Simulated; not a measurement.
# The cost of calculations on C3H6AlCl2N

C3H6AlCl2N has 13 atoms, and is taken here with a charge of −1 and with spin multiplicity 2. A run at the B97M-V/x2c-TZVPPall level (334 basis functions) needed 99 s, on 4 threads of an Arm Neoverse V2. Every run below took under five minutes.

Neighbour distances include: Al–Cl 2.13 Å, Al–N 2.00 Å, Al–C 1.94 Å, C–N 1.14 Å. Single point with forces, run with an electronic-structure code. Settings: 6-31G (87 functions); unrestricted. BLYP took 5.5 s on 4 threads of an Arm Neoverse V2. Result: energy −1335.40000 hartree.

Another geometry was used too. Neighbour distances include: Al–Cl 2.09 to 2.20 Å, Al–N 2.03 Å, Al–C 1.90 Å, C–N 1.11 Å. The geometry need not be a minimum. Single point, computed with an electronic-structure code. Settings: x2c-TZVPPall (334 functions); unrestricted. B97M-V took 99 s on 4 threads of an Arm Neoverse V2. Result: energy −1338.77710 hartree.

The B97M-V/x2c-TZVPPall run was launched with `dft run in.yaml --threads 4 --pin off --events-out ev --progress --plain --max-ram 11315MiB`.

Times are wall-clock times, each measured once on a host shared with other jobs, which makes it rough. The times of the program are those of a development build of December 2026. Unless noted, its times include a search for a lower state from other starts. Results belong to these settings; their convergence is not shown here.
